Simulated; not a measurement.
How long does CAM-B3LYP take for AlNH6F2?

AlNH6F2 has 10 atoms, and is taken here as neutral and with spin multiplicity 1. A geometry optimisation at the CAM-B3LYP/cc-pVDZ level (90 basis functions) finished in 9.8 s, on 2 threads of an AMD EPYC 9R45 (Zen 5).

Neighbour distances at the start: Al–F 1.75 Å, Al–H 1.57 Å, F–H 0.91 Å, N–H 1.02 Å. No bond of normal length joins AlH2F, NH3 and HF, which come within 2.17 Å. Geometry optimisation, computed with an electronic-structure code. Settings: cc-pVDZ (90 functions). CAM-B3LYP took 9.8 s on 2 threads of an AMD EPYC 9R45 (Zen 5). Result: energy −500.52697 hartree, dipole 4.25 D.

Neighbour distances at the start: Al–F 1.76 Å, Al–H 1.60 Å, F–H 0.92 Å, N–H 1.03 Å. No bond of normal length joins AlH2F, NH3 and HF, which come within 2.17 Å. Geometry optimisation, run with an electronic-structure code. Settings: cc-pVDZ (90 functions). PBE took 8.3 s on 2 threads of an Intel Xeon 6975P-C (Granite Rapids). Result: energy −500.18342 hartree, dipole 4.14 D.

The CAM-B3LYP run was launched with:
    dft run input.yaml --threads 2 --pin off --max-ram 3072MiB --backend cpu --events-out ev --progress --plain --runs-dir out

Times are wall-clock times, each measured once on a host shared with other jobs, which makes it rough. The program was a development build of December 2026, and later builds may differ in speed. Unless noted, its times include a search for a lower state from other starts. The results hold for the settings shown, and need not be converged.
